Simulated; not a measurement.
# InP at 2 levels of theory: results, times and hardware

The system is a periodic cell of composition InP. A run at the HSE06 level (64 atoms, 1×1×1 shifted k mesh) finished in 90 s, on one NVIDIA H100 GPU and 2 threads of an AMD EPYC 7R13 (Zen 3). Every run below took under five minutes.

Cell: 64 atoms, space group P1, edges of 11.685 Å, angles of 90°, 24.93 Å³ per atom. Single points with forces, populations and analysis of states, run with an electronic-structure code. Settings: plane waves to 420 eV with PAW; a 1×1×1 shifted k mesh; no spin polarisation; symmetry off. Hardware for each run: one NVIDIA H100 GPU and 2 threads of an AMD EPYC 7R13 (Zen 3).

| Method | Gap (eV) | Largest force (eV/Å) | Wall time | Notes |
| --- | --- | --- | --- | --- |
| PBEsol | 1.48 | 4.433 | 9.4 s | also stress |
| HSE06 | 2.36 | 4.730 | 90 s |  |

No cost ratio is given, since the runs differ in settings. The gap is 0.88 eV wider with HSE06 than with PBEsol. The forces show that the atoms are well away from equilibrium.

The HSE06 run was launched with `dft run in.yaml --threads 2 --pin off --max-ram 20900MiB --runs-dir r --events-out ev --progress --plain --backend cuda --devices 0, --max-vram 18GiB`.

Times are wall-clock times, each measured once on a shared host, where other jobs can slow it. Other jobs may have used the GPU too. The times of the program are those of a development build of December 2026. Gaps are read on the k mesh, which can miss the band edges. Results belong to these settings; their convergence is not shown here.
